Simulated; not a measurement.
# Be3Rh4Ag: results and run times by method

The system is a crystal of composition Be3Rh4Ag. A run at the r²SCAN level (8 atoms, 12×12×2 k mesh) needed 23 s, on 1 thread of an Intel Xeon Platinum 8488C (Sapphire Rapids). Every run below took under a minute.

Cell: 8 atoms, space group P-3m1, edges of 2.760, 2.760 and 15.075 Å, angles of 90°, 90° and 120°, 12.43 Å³ per atom. Single points with forces and stress, computed with an electronic-structure code. Settings: a 12×12×2 k mesh; no spin polarisation. Each one ran with 1 thread of an Intel Xeon Platinum 8488C (Sapphire Rapids).

| Method | Basis | Gap (eV) | Pressure (GPa) | Largest force (eV/Å) | Wall time |
| --- | --- | --- | --- | --- | --- |
| PBE | PAW, 420 eV | none | 0.1 | 0.026 | 13 s |
| r²SCAN | PAW, 500 eV | none | −3.8 | 0.028 | 23 s |

No cost ratio is given, since the runs differ in settings.

The r²SCAN run was launched with `dft run input.yaml --threads 1 --pin off --max-ram 2560MiB --backend cpu --events-out ev --progress --plain --runs-dir out`.

Times are wall-clock times, each measured once on a shared host, where other jobs can slow it. The program was a development build of December 2026, and later builds may differ in speed. The results hold for the settings shown, and need not be converged.
